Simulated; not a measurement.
What PBE and r²SCAN cost for Li4NH

The system is a crystal of composition Li4NH. A relaxation of cell and atoms at the r²SCAN level (12 atoms, 4×4×4 k mesh) took 2.1 min, on 1 thread of an Arm Neoverse V2.

Starting cell: 12 atoms, space group I4_1/amd, edges of 5.473 Å, angles of 106.9°, 106.9° and 114.7°, 10.45 Å³ per atom. Relaxations of cell and atoms, run with an electronic-structure code. Settings: a 4×4×4 k mesh; no spin polarisation.

Method  Basis        Relaxed volume (Å³/atom)  Gap (eV)  Wall time  Hardware
PBE     PAW, 420 eV  10.54                     1.69      52 s       1 thread, Arm Neoverse V1
r²SCAN  PAW, 500 eV  10.47                     2.14      2.1 min    1 thread, Arm Neoverse V2

No cost ratio is given, since the runs differ in hardware and settings.

The r²SCAN run was launched with:
    dft run input.yaml --threads 1 --pin off --max-ram 3072MiB --backend cpu --events-out ev --progress --plain --runs-dir out

Each time is the wall time of a single run on a host shared with other jobs, which makes it rough. The times of the program are those of a development build of December 2026. Gaps are read on the k mesh, which can miss the band edges. Results belong to these settings; their convergence is not shown here.
